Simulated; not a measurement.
# What PBE and HSE06 cost for BaAl4

The system is a crystal of composition BaAl4. A run at the HSE06 level (5 atoms, 8×8×8 k mesh) finished in 22 min, on 4 threads of an Arm Neoverse V1.

Cell: 5 atoms, space group I4/mmm, edges of 6.522 Å, angles of 139°, 139° and 59.4°, 23.66 Å³ per atom. Single points with forces, stress, bands on a path, DOS, populations and fields on a grid, computed with an electronic-structure code. Settings: no spin polarisation.

| Method | Basis | k mesh | Gap (eV) | Pressure (GPa) | Largest force (eV/Å) | Wall time | Hardware | Notes |
| --- | --- | --- | --- | --- | --- | --- | --- | --- |
| PBE | PAW, 420 eV | 12×12×12 | none | 0.0 | 0.001 | 2.9 min | 1 thread, AMD EPYC 7R43 (Zen 3) | also Bader charges |
| r²SCAN | PAW, 500 eV | 12×12×12 | none | −0.1 | 0.063 | 1.7 min | 2 threads, Arm Neoverse V2 | also Bader charges |
| HSE06 | PAW, 420 eV | 8×8×8 | none | −0.4 | 0.023 | 22 min | 4 threads, Arm Neoverse V1 |  |

No ratio to PBE is drawn for r²SCAN or HSE06, since the runs differ in hardware and settings.

Starting cell: 5 atoms, space group I4/mmm, edges of 6.530 Å, angles of 139.1°, 139.1° and 59.2°, 23.65 Å³ per atom. Relaxations of cell and atoms, computed with an electronic-structure code. Settings: a 12×12×12 k mesh; no spin polarisation. Each one ran with 1 thread of an Arm Neoverse V2.

| Method | Basis | Relaxed volume (Å³/atom) | Gap (eV) | Wall time | Notes |
| --- | --- | --- | --- | --- | --- |
| PBEsol-D3(BJ) | PAW, 420 eV | 22.01 | none | 2.2 min | also fields on a grid |
| r²SCAN | PAW, 500 eV | 23.62 | none | 2.2 min |  |

No cost ratio is given, since the runs differ in settings.

The HSE06 run was launched with `dft run input.yaml --threads 4 --pin off --max-ram 10240MiB --backend cpu --events-out ev --progress --plain --runs-dir out`.

Times are wall-clock times, each measured once on a shared host, where other jobs can slow it. The times of the program are those of a development build of December 2026. Results belong to these settings; their convergence is not shown here.
